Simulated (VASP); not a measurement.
# Timings for K: PBEsol and r²SCAN

The system is a crystal of composition K. A relaxation of cell and atoms at the r²SCAN level (1 atom, 12×12×12 k mesh) finished in 32 min in VASP, with 1 MPI rank on an Intel Xeon 6975P-C (Granite Rapids).

Starting cell: 1 atom, space group I4/mmm, edges of 4.895 Å, angles of 122.4°, 122.4° and 85.8°, 79.63 Å³ per atom. Relaxations of cell and atoms, computed with VASP 6.6.1. Settings: no spin polarisation.

| Method | Basis | k mesh | Relaxed volume (Å³/atom) | Gap (eV) | Wall time | Hardware |
| --- | --- | --- | --- | --- | --- | --- |
| PBEsol | PAW (K_sv), 600 eV | 16×16×16 | 70.91 | none | 14 min | 1 MPI rank, Intel Xeon |
| r²SCAN | PAW (K_sv), 550 eV | 12×12×12 | 76.59 | none | 32 min | 1 MPI rank, Intel Xeon 6975P-C (Granite Rapids) |

No cost ratio is given, since the runs differ in hardware and settings. The time of r²SCAN includes a first relaxation with PBE, which took 4.0 min. A busy host probably lengthened the run of r²SCAN.

Each step of the r²SCAN run was launched with `mpirun -np 1 vasp_std > vasp.out`.

Each time is the wall time of a single run on a host shared with other jobs, which makes it rough. Results belong to these settings; their convergence is not shown here.
